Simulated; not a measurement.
# The cost of calculations on C3H5ClF2

C3H5ClF2 (SMILES F.FC1CC1Cl) has 11 atoms, and is taken here as neutral and with spin multiplicity 1. A run at the r²SCAN-D4/def2-SVP level (113 basis functions) needed 2.2 s, on 2 threads of an Arm Neoverse V2. Every run below took under ten seconds.

Neighbour distances include: C–Cl 1.76 Å, C–F 1.36 Å, C–C 1.49 to 1.50 Å, F–H 0.95 Å. No bond of normal length joins C3H4ClF and HF, which come within 2.04 Å. Single points, computed with an electronic-structure code. Hardware for each run: 2 threads of an Arm Neoverse V2.
- r²SCAN-D4 (def2-SVP, 113 functions; no search from other starts): 2.2 s; energy −776.59663 hartree
- HF (STO-3G, 39 functions): 0.16 s; energy −765.68454 hartree

No cost ratio is given, since the runs differ in settings.

The r²SCAN-D4/def2-SVP run was launched with `dft run input.yaml --threads 2 --pin off --max-ram 4350MiB --events-out events.jsonl --progress --plain --runs-dir runs`.

Each time is the wall time of a single run on a shared host, where other jobs can slow it. The times of the program are those of a development build of December 2026. Unless noted, its times include a search for a lower state from other starts. Results belong to these settings; their convergence is not shown here.
